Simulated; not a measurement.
How long does CCSD(T) take for Si3H5?

Si3H5 has 8 atoms, and is taken here as neutral and with spin multiplicity 2. A run at the CCSD(T)/def2-TZVPP level (196 basis functions) took 3.3 min, on 4 threads of an AMD EPYC 7B13 (Zen 3), building on an earlier run. Every run below took under five minutes.

Neighbour distances: Si–Si 2.22 Å, Si–H 1.49 Å. Single points, run with an electronic-structure code. Settings: unrestricted; no search from other starts; started from an earlier run. Each run used 4 threads of an AMD EPYC 7B13 (Zen 3).

Method     Basis                       Energy (hartree)  Correlation energy (hartree)  Wall time  Notes
BLYP-D4    def2-TZVP (141 functions)   −871.41620        –                             1.2 s
revPBE-D4  def2-TZVP (141 functions)   −871.25888        –                             1.3 s
r²SCAN-D4  def2-TZVP (141 functions)   −871.33337        –                             2.7 s
PBE0-D4    def2-TZVP (141 functions)   −871.04897        –                             2.1 s
CCSD(T)    def2-TZVPP (196 functions)  −870.05781        −0.40988                      3.3 min    15 frozen orbitals

No ratio to BLYP-D4/def2-TZVP is drawn for r²SCAN-D4/def2-TZVP, PBE0-D4/def2-TZVP or CCSD(T)/def2-TZVPP, because of different settings or a start from an earlier run. ⟨S²⟩ of the unrestricted determinant reaches 1.24, against 0.75 for a pure spin state.

The CCSD(T)/def2-TZVPP run was launched with:
    dft run in.yaml --threads 4 --pin off --events-out ev --progress --plain --max-ram 3916MiB

Each time is the wall time of a single run on a shared host, where other jobs can slow it. The times of the program are those of a development build of December 2026. The results hold for the settings shown, and need not be converged.
